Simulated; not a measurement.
# The cost of calculations on PdCl2

PdCl2 has 3 atoms, and is taken here as neutral and with spin multiplicity 1. A run at the CCSD(T)/def2-TZVPP level (140 basis functions) took 9.5 s, on 4 threads of an Arm Neoverse V1, building on an earlier run. Every run below took under ten seconds.

Neighbour distances: Pd–Cl 2.19 Å, Cl–Cl 2.20 Å. Single points, computed with an electronic-structure code. Settings: no search from other starts; core potential; started from an earlier run. Hardware for each run: 4 threads of an Arm Neoverse V1.
- PBE-D4 (def2-TZVP, 114 functions; also forces): 0.85 s; energy −1047.95909 hartree, HOMO–LUMO gap 0.78 eV, dipole 4.02 D
- revPBE-D4 (def2-TZVP, 114 functions): 0.70 s; energy −1048.21276 hartree, HOMO–LUMO gap 0.80 eV
- r²SCAN-D4 (def2-TZVP, 114 functions): 1.7 s; energy −1048.28070 hartree, HOMO–LUMO gap 0.99 eV
- HSE06-D4 (def2-TZVP, 114 functions): 1.0 s; energy −1047.96840 hartree, HOMO–LUMO gap 2.02 eV
- PBE0-D4 (def2-TZVP, 114 functions): 1.1 s; energy −1047.98359 hartree, HOMO–LUMO gap 2.78 eV
- CCSD(T) (def2-TZVPP, 140 functions; 10 frozen orbitals): 9.5 s; energy −1047.09410 hartree, correlation energy −1.10261 hartree

No ratio to PBE-D4/def2-TZVP is drawn for the higher levels, since the runs differ in settings.

The CCSD(T)/def2-TZVPP run was launched with `dft run in.yaml --threads 4 --pin off --events-out ev --progress --plain --max-ram 3916MiB`.

Times are wall-clock times, each measured once on a host shared with other jobs, which makes it rough. The times of the program are those of a development build of December 2026. The results hold for the settings shown, and need not be converged.
